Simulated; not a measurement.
# CH6BrClOSi2 at 7 levels of theory: results, times and hardware

CH6BrClOSi2 has 12 atoms, and is taken here with a charge of +1 and with spin multiplicity 2. A run at the MP2/def2-QZVPP level (593 basis functions) took 53 s, on one NVIDIA H100 GPU and 1 thread of an AMD EPYC 7R13 (Zen 3). Every run below took under a minute.

Neighbour distances include: Si–Br 2.23 Å, Si–Cl 2.07 Å, Si–Si 2.33 Å, Si–O 1.64 Å. The geometry need not be a minimum. Single points, computed with an electronic-structure code. Settings: unrestricted. Hardware for each run: one NVIDIA H100 GPU and 1 thread of an AMD EPYC 7R13 (Zen 3).

| Method | Basis | Energy (hartree) | Correlation energy (hartree) | Wall time | Notes |
| --- | --- | --- | --- | --- | --- |
| PBE | def2-TZVP (257 functions) | −3729.13143 | – | 16 s |  |
| r²SCAN | def2-TZVP (257 functions) | −3729.97998 | – | 17 s |  |
| B3LYP | def2-TZVP (257 functions) | −3730.21707 | – | 20 s |  |
| PBE0 | def2-TZVP (257 functions) | −3729.30679 | – | 19 s |  |
| ωB97M-V | def2-TZVP (257 functions) | −3729.86472 | – | 34 s |  |
| B2PLYP | def2-TZVP (257 functions) | −3729.24328 | – | 16 s | 31 frozen orbitals |
| MP2 | def2-QZVPP (593 functions) | −3727.01030 | −1.05351 | 53 s | 31 frozen orbitals |

No ratio to PBE/def2-TZVP is drawn for the higher levels, because of different settings or searches for a lower state.

The MP2/def2-QZVPP run was launched with `dft run in.yaml --threads 1 --pin off --events-out ev --progress --plain --max-ram 16896MiB --backend cuda --devices 0, --max-vram 18GiB`.

Each time is the wall time of a single run on a shared host, where other jobs can slow it. Other jobs may have used the GPU too. The times of the program are those of a development build of December 2026. Unless noted, its times include a search for a lower state from other starts. Results belong to these settings; their convergence is not shown here.
